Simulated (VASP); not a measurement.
# Timings for KCrSe2: PBE, PBE0 and more

The system is a crystal of composition KCrSe2. A run at the PBE0 level (4 atoms, 3×3×3 k mesh) needed 29 min in VASP, with 1 MPI rank on an AMD EPYC 9R14 (Zen 4).

Cell: 4 atoms, space group R-3m, edges of 7.711 Å, angles of 28.5°, 23.13 Å³ per atom. Single points with forces, stress and populations, computed with VASP 6.6.1. Settings: a 6×6×6 k mesh; spin-polarised.
- PBE (plane waves to 500 eV with PAW (Cr_pv, K_sv, Se)): 7.6 min with 1 MPI rank on an Intel Xeon Platinum 8375C (Ice Lake); gap 1.23 eV, pressure 1.5 GPa, largest force 0.119 eV/Å, net moment 3.00 μB
- r²SCAN (plane waves to 550 eV with PAW (Cr_pv, K_sv, Se); also fields on a grid): 29 min with 1 MPI rank on an Intel Xeon Platinum 8559C (Emerald Rapids); gap 1.44 eV, pressure 1.0 GPa, largest force 0.002 eV/Å, net moment 3.00 μB

No cost ratio is given, since the runs differ in hardware and settings. The time of r²SCAN includes a first step with PBE, which took 7.7 min.

Another cell: 4 atoms, space group R-3m, edges of 3.782, 3.783 and 7.673 Å, angles of 104.3°, 75.7° and 120°, 22.79 Å³ per atom. Single point with forces, stress and populations, computed with VASP 6.6.1. Settings: plane waves to 400 eV with PAW (Cr_pv, K_sv, Se); a 3×3×3 k mesh; spin-polarised. PBE0 took 29 min with 1 MPI rank on an AMD EPYC 9R14 (Zen 4). Result: gap 2.73 eV, pressure 1.7 GPa, largest force 0.052 eV/Å, net moment 3.00 μB.

The time of PBE0 includes a first step with PBE, which took 38 s.

Each step of the PBE0 run was launched with `mpirun -np 1 vasp_std > vasp.out`.

Each time is the wall time of a single run on a host shared with other jobs, which makes it rough. Gaps are read on the k mesh, which can miss the band edges. The results hold for the settings shown, and need not be converged.
